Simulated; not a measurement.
Timings for C3H5Sn: HF and r²SCAN

C3H5Sn (SMILES CC#[C][SnH2-]) has 9 atoms, and is taken here with a charge of −1 and with spin multiplicity 1. A run at the r²SCAN-D4/def2-SVPD level (132 basis functions) needed 1.5 s, on 2 threads of an Intel Xeon Platinum 8375C (Ice Lake).

Neighbour distances: Sn–C 2.20 Å, C–C 1.21 to 1.46 Å, Sn–H 1.91 Å, C–H 1.09 to 1.10 Å. Single points, computed with an electronic-structure code. Hardware for each run: 2 threads of an Intel Xeon Platinum 8375C (Ice Lake).

Method     Basis                      Energy (hartree)  Wall time  Notes
r²SCAN-D4  def2-SVPD (132 functions)  −331.49867        1.5 s      no search from other starts; core potential
HF         STO-3G (47 functions)      −6078.18013       0.38 s

No cost ratio is given, since the runs differ in settings.

The r²SCAN-D4/def2-SVPD run was launched with:
    dft run input.yaml --threads 2 --pin off --max-ram 4350MiB --events-out events.jsonl --progress --plain --runs-dir runs

Times are wall-clock times, each measured once on a host shared with other jobs, which makes it rough. The program was a development build of December 2026, and later builds may differ in speed. Unless noted, its times include a search for a lower state from other starts. The results hold for the settings shown, and need not be converged.
